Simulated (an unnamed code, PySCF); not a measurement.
# C4H3BF4: results and run times by method

C4H3BF4 (SMILES FB(F)C1=C(C(F)F)C1) has 12 atoms, and is taken here as neutral and with spin multiplicity 1. An NMR calculation at the PBE0/pcSseg-1 level (168 basis functions) finished in PySCF.

Neighbour distances include: C–F 1.35 to 1.36 Å, B–F 1.32 Å, C–C 1.32 to 1.52 Å, B–C 1.52 Å. Single points, computed with the unnamed code. Hardware for each run: 4 threads of an Arm Neoverse V1.
- r²SCAN-D4 (def2-SVP, 141 functions; no search from other starts): 2.0 s; energy −577.77933 hartree
- HF (STO-3G, 48 functions): 0.20 s; energy −567.91002 hartree

No ratio is drawn from the two times, since the runs differ in settings.

Neighbour distances include: C–F 1.35 to 1.36 Å, B–F 1.32 Å, C–C 1.32 to 1.52 Å, B–C 1.52 Å. NMR calculation, computed with PySCF 2.14.0 (with in-house routines). Settings: pcSseg-1 (168 functions); density fitting; PBE0. Result: mean C shielding 84.8 ppm, mean H shielding 28.31 ppm, HOMO–LUMO gap 5.97 eV.

The r²SCAN-D4/def2-SVP run was launched with `dft run input.yaml --threads 4 --pin off --max-ram 7830MiB --events-out events.jsonl --progress --plain --runs-dir runs`.

Each time is the wall time of a single run on a host shared with other jobs, which makes it rough. The times of the unnamed code are those of a development build of December 2026. Unless noted, its times include a search for a lower state from other starts. The results hold for the settings shown, and need not be converged.
